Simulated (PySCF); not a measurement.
# How long does CAM-B3LYP take for Pt3?

Pt3 has 3 atoms, and is taken here as neutral and with spin multiplicity 3, which need not be its ground state. A run at the CAM-B3LYP level (96 basis functions) finished in 8.3 s in PySCF, on 2 threads of an Arm Neoverse V1, building on an earlier run. Every run below took under ten seconds.

Neighbour distances: Pt–Pt 2.38 to 2.42 Å. Single points with forces, run with PySCF 2.14.0. Settings: Pt def2-SVP with ECP60 (96 functions); unrestricted; density fitting; started from an earlier run. Each one ran with 2 threads of an Arm Neoverse V1.

| Method | Energy (hartree) | Dipole (D) | Wall time |
| --- | --- | --- | --- |
| BLYP | −357.95249 | 0.06 | 6.2 s |
| TPSS | −357.91320 | 0.02 | 7.7 s |
| CAM-B3LYP | −357.76095 | 0.27 | 8.3 s |
| ωB97X | −357.94934 | 0.32 | 8.7 s |

No ratio to BLYP is drawn for TPSS, CAM-B3LYP or ωB97X, because of a start from an earlier run. ⟨S²⟩ of the unrestricted determinant reaches 3.02, against 2.00 for a pure spin state.

The CAM-B3LYP run was launched with `OMP_NUM_THREADS=2 python run.py`.

Times are wall-clock times, each measured once on a host shared with other jobs, which makes it rough. The results hold for the settings shown, and need not be converged.
